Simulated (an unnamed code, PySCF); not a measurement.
# C2HCl2F2: results and run times by method

C2HCl2F2 (SMILES F[C](F)C(Cl)Cl) has 7 atoms, and is taken here as neutral and with spin multiplicity 2. A run at the CCSD(T)/def2-SVP level (97 basis functions) needed 9.9 s in the unnamed code, on 2 threads of an AMD EPYC 9R45 (Zen 5). Every run below took under a minute.

Neighbour distances: C–Cl 1.76 to 1.80 Å, C–F 1.31 to 1.32 Å, C–C 1.49 Å, C–H 1.10 Å. Single points, computed with the unnamed code. Settings: unrestricted. Each one ran with 2 threads of an AMD EPYC 9R45 (Zen 5).

| Method | Basis | Energy (hartree) | Correlation energy (hartree) | Wall time | Notes |
| --- | --- | --- | --- | --- | --- |
| MP2 | def2-TZVPP (222 functions) | −1195.44195 | −1.16682 | 2.8 s | 14 frozen orbitals |
| CCSD(T) | def2-SVP (97 functions) | −1194.55437 | −0.93864 | 9.9 s | 14 frozen orbitals |

No ratio is drawn from the two times, since the runs differ in settings.

Another geometry was used too. Neighbour distances: C–Cl 1.77 Å, C–F 1.32 Å, C–C 1.50 Å, C–H 1.10 Å. Single point, computed with PySCF 2.14.0 (with in-house routines). Settings: def2-TZVP (204 functions); unrestricted; density fitting. PBE0-D3(BJ) result: energy −1196.39860 hartree, dipole 1.00 D.

Another geometry was used too. Neighbour distances: C–Cl 1.77 to 1.87 Å, C–F 1.32 to 1.33 Å, C–C 1.45 Å, C–H 1.09 Å. Single point, run with the unnamed code. Settings: def2-SVP (97 functions); unrestricted; no search from other starts. r²SCAN-D4 took 1.1 s on 2 threads of an AMD EPYC 9R45 (Zen 5). Result: energy −1196.14205 hartree.

The CCSD(T)/def2-SVP run was launched with `dft run input.yaml --threads 2 --pin off --max-ram 4350MiB --events-out events.jsonl --progress --plain --runs-dir runs`.

Each time is the wall time of a single run on a shared host, where other jobs can slow it. The times of the unnamed code are those of a development build of December 2026. Unless noted, its times include a search for a lower state from other starts. The results hold for the settings shown, and need not be converged.
